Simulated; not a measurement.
# How long does r²SCAN take for Sr3RhInO6?

The system is a periodic cell of composition Sr3RhInO6. A run at the r²SCAN level (22 atoms, 3×3×3 k mesh) took 31 s, on 1 thread of an Intel Xeon 6975P-C (Granite Rapids).

Cell: 22 atoms, space group R-3c, edges of 6.821 Å, angles of 91.1°, 14.42 Å³ per atom. Single points with forces, stress, populations and field gradients, computed with an electronic-structure code. Settings: a 3×3×3 k mesh; no spin polarisation. Each run used 1 thread of an Intel Xeon 6975P-C (Granite Rapids).

| Method | Basis | Gap (eV) | Pressure (GPa) | Largest force (eV/Å) | Wall time |
| --- | --- | --- | --- | --- | --- |
| LDA | PAW, 420 eV | 1.29 | −10.7 | 0.458 | 17 s |
| r²SCAN | PAW, 500 eV | 1.97 | −4.5 | 0.198 | 31 s |

No ratio is drawn from the two times, since the runs differ in settings.

The r²SCAN run was launched with `dft run input.yaml --threads 1 --pin off --max-ram 2560MiB --backend cpu --events-out ev --progress --plain --runs-dir out`.

Times are wall-clock times, each measured once on a host shared with other jobs, which makes it rough. The times of the program are those of a development build of December 2026. Gaps are read on the k mesh, which can miss the band edges. The results hold for the settings shown, and need not be converged.
